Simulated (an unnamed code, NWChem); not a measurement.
# What PBE and CCSD(T) cost for CH5ClGeO2

CH5ClGeO2 (SMILES [CH3][Ge]([OH])([OH])[Cl]) has 10 atoms, and is taken here as neutral and with spin multiplicity 1. A run at the CCSD(T)/def2-TZVPP level (253 basis functions) needed 13 s in the unnamed code, on one NVIDIA H100 GPU and 2 threads of an AMD EPYC 7R13 (Zen 3).

Neighbour distances include: Ge–Cl 2.16 Å, Ge–O 1.76 to 1.77 Å, Ge–C 1.92 Å, O–H 0.96 Å. Single points, computed with the unnamed code.

| Method | Basis | Energy (hartree) | Correlation energy (hartree) | HOMO–LUMO gap (eV) | Dipole (D) | Wall time | Hardware | Notes |
| --- | --- | --- | --- | --- | --- | --- | --- | --- |
| PBE-D4 | def2-TZVPP (253 functions) | −2728.27584 | – | 6.34 | 0.86 | 3.5 s | 2 threads, AMD EPYC 7R13 (Zen 3) | also forces |
| r²SCAN-D4 | def2-TZVPP (253 functions) | −2728.85652 | – | 7.18 | 0.89 | 7.0 s | 2 threads, AMD EPYC 7R13 (Zen 3) | also forces |
| B3LYP-D4 | def2-TZVPP (253 functions) | −2729.06357 | – | 8.32 | 0.87 | 8.0 s | 2 threads, AMD EPYC 7R13 (Zen 3) | also forces |
| PBE0-D4 | def2-TZVPP (253 functions) | −2728.37316 | – | 8.97 | – | 5.0 s | 2 threads, AMD EPYC 7R13 (Zen 3) |  |
| ωB97M-V | def2-TZVPP (253 functions) | −2728.78391 | – | 12.98 | 0.86 | 17 s | 2 threads, AMD EPYC 7R13 (Zen 3) | also forces |
| B2PLYP | def2-TZVPP (253 functions) | −2728.35963 | – | – | – | 9.0 s | 2 threads, AMD EPYC 7R13 (Zen 3) | 17 frozen orbitals |
| MP2 | def2-QZVPP (480 functions) | −2727.09635 | −1.43489 | – | – | 6.0 s | 1 × NVIDIA H100 + 2 threads, AMD EPYC 7R13 (Zen 3) | 17 frozen orbitals |
| CCSD(T) | def2-TZVPP (253 functions) | −2726.76872 | −1.17118 | – | – | 13 s | 1 × NVIDIA H100 + 2 threads, AMD EPYC 7R13 (Zen 3) | 17 frozen orbitals |

On like hardware and at like settings, r²SCAN-D4/def2-TZVPP took about 2.0 times as long as PBE-D4/def2-TZVPP, and ωB97M-V/def2-TZVPP about 4.8 times. No ratio to PBE-D4/def2-TZVPP is drawn for some of the others, since the runs differ in hardware or settings.

Neighbour distances at the start include: Ge–Cl 2.13 Å, Ge–O 1.73 to 1.76 Å, Ge–C 1.98 Å, O–H 0.95 to 0.96 Å. Geometry optimisation, run with the unnamed code. Settings: def2-TZVP (208 functions). PBE0-D4 took 24 s on one NVIDIA H100 GPU and 2 threads of an AMD EPYC 7R13 (Zen 3). Result: energy −2728.36885 hartree, dipole 0.87 D.

Neighbour distances include: Ge–Cl 2.16 Å, Ge–O 1.76 to 1.77 Å, Ge–C 1.92 Å, O–H 0.96 Å. Single points with forces, run with NWChem 7.3.0.

| Method | Basis | Energy (hartree) | HOMO–LUMO gap (eV) | Dipole (D) | Hardware | Notes |
| --- | --- | --- | --- | --- | --- | --- |
| BLYP | 6-311G** (154 functions) | −2728.90984 | 6.13 | 0.98 | 1 thread, AMD EPYC 9R45 (Zen 5) |  |
| B3LYP | 6-31G* (109 functions) | −2728.62245 | 8.37 | 0.95 | 1 thread, Intel Xeon Platinum 8488C (Sapphire Rapids) | Cartesian functions |

The CCSD(T)/def2-TZVPP run was launched with `dft run in.yaml --threads 2 --pin off --events-out ev --progress --plain --max-ram 32768MiB --backend cuda --devices 0, --max-vram 18GiB`.

Times are wall-clock times, each measured once on a shared host, where other jobs can slow it. Other jobs may have used the GPU too. The times of the unnamed code are those of a development build of December 2026. Unless noted, its times include a search for a lower state from other starts. The results hold for the settings shown, and need not be converged.
